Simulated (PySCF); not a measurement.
# Timings for C3H5FMg: HF, BHandHLYP and more

C3H5FMg has 10 atoms, and is taken here with a charge of +2 and with spin multiplicity 1. A run at the BHandHLYP/def2-TZVP level (186 basis functions) finished in 5.6 s in PySCF, on 1 thread of an Arm Neoverse V1.

Neighbour distances: Mg–C 2.15 Å, C–F 1.28 Å, C–C 1.42 to 1.45 Å, C–H 1.10 to 1.11 Å. Single points, run with PySCF 2.14.0 (with in-house routines). Settings: def2-TZVP (186 functions); density fitting. Each one ran with 1 thread of an Arm Neoverse V1.

| Method | Energy (hartree) | HOMO–LUMO gap (eV) | Wall time |
| --- | --- | --- | --- |
| HF | −414.98245 | 10.49 | 2.1 s |
| BHandHLYP | −416.50787 | 6.85 | 5.6 s |
| ωB97X-D3(BJ) | −416.70469 | 9.44 | 7.2 s |

No ratio to HF is drawn for BHandHLYP or ωB97X-D3(BJ), since the runs differ in settings.

Times are wall-clock times, each measured once on a shared host, where other jobs can slow it. The results hold for the settings shown, and need not be converged.
